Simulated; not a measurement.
# How long does CCSD(T) take for C2H6ClFGe?

C2H6ClFGe (SMILES C[C](F)(Cl)[GeH3]) has 11 atoms, and is taken here as neutral and with spin multiplicity 1. A run at the CCSD(T)/def2-TZVPP level (267 basis functions) needed 9.5 s, on one NVIDIA H100 GPU and 2 threads of an AMD EPYC 7R13 (Zen 3). Every run below took under a minute.

Neighbour distances include: Ge–C 2.00 Å, C–Cl 1.79 Å, C–F 1.38 Å, C–C 1.50 Å. Single points, run with an electronic-structure code.

| Method | Basis | Energy (hartree) | Correlation energy (hartree) | HOMO–LUMO gap (eV) | Dipole (D) | Wall time | Hardware | Notes |
| --- | --- | --- | --- | --- | --- | --- | --- | --- |
| PBE-D4 | def2-TZVPP (267 functions) | −2716.24327 | – | 5.98 | 1.88 | 5.5 s | 2 threads, AMD EPYC 7R13 (Zen 3) | also forces |
| r²SCAN-D4 | def2-TZVPP (267 functions) | −2716.81889 | – | 6.53 | 2.01 | 9.5 s | 2 threads, AMD EPYC 7R13 (Zen 3) | also forces |
| B3LYP-D4 | def2-TZVPP (267 functions) | −2717.02527 | – | 7.83 | 2.01 | 10 s | 2 threads, AMD EPYC 7R13 (Zen 3) | also forces |
| PBE0-D4 | def2-TZVPP (267 functions) | −2716.34601 | – | 8.30 | – | 7.5 s | 2 threads, AMD EPYC 7R13 (Zen 3) |  |
| ωB97M-V | def2-TZVPP (267 functions) | −2716.73315 | – | 12.35 | 2.03 | 29 s | 2 threads, AMD EPYC 7R13 (Zen 3) | also forces |
| B2PLYP | def2-TZVPP (267 functions) | −2716.31502 | – | – | – | 17 s | 2 threads, AMD EPYC 7R13 (Zen 3) | 17 frozen orbitals |
| MP2 | def2-QZVPP (510 functions) | −2715.04463 | −1.37936 | – | – | 6.0 s | 1 × NVIDIA H100 + 2 threads, AMD EPYC 7R13 (Zen 3) | 17 frozen orbitals |
| CCSD(T) | def2-TZVPP (267 functions) | −2714.73637 | −1.13388 | – | – | 9.5 s | 1 × NVIDIA H100 + 2 threads, AMD EPYC 7R13 (Zen 3) | 17 frozen orbitals |

No ratio to PBE-D4/def2-TZVPP is drawn for the higher levels, because of different hardware or settings or possibly different loads on the hosts.

Neighbour distances at the start include: Ge–C 2.01 Å, C–Cl 1.83 Å, C–F 1.38 Å, C–C 1.51 Å. Geometry optimisation, run with an electronic-structure code. Settings: def2-TZVP (214 functions). PBE0-D4 took 12 s on one NVIDIA H100 GPU and 2 threads of an AMD EPYC 7R13 (Zen 3). Result: energy −2716.34430 hartree, dipole 2.02 D.

The CCSD(T)/def2-TZVPP run was launched with `dft run in.yaml --threads 2 --pin off --events-out ev --progress --plain --max-ram 22528MiB --backend cuda --devices 0, --max-vram 18GiB`.

Times are wall-clock times, each measured once on a shared host, where other jobs can slow it. Other jobs may have used the GPU too. The program was a development build of December 2026, and later builds may differ in speed. Unless noted, its times include a search for a lower state from other starts. Results belong to these settings; their convergence is not shown here.
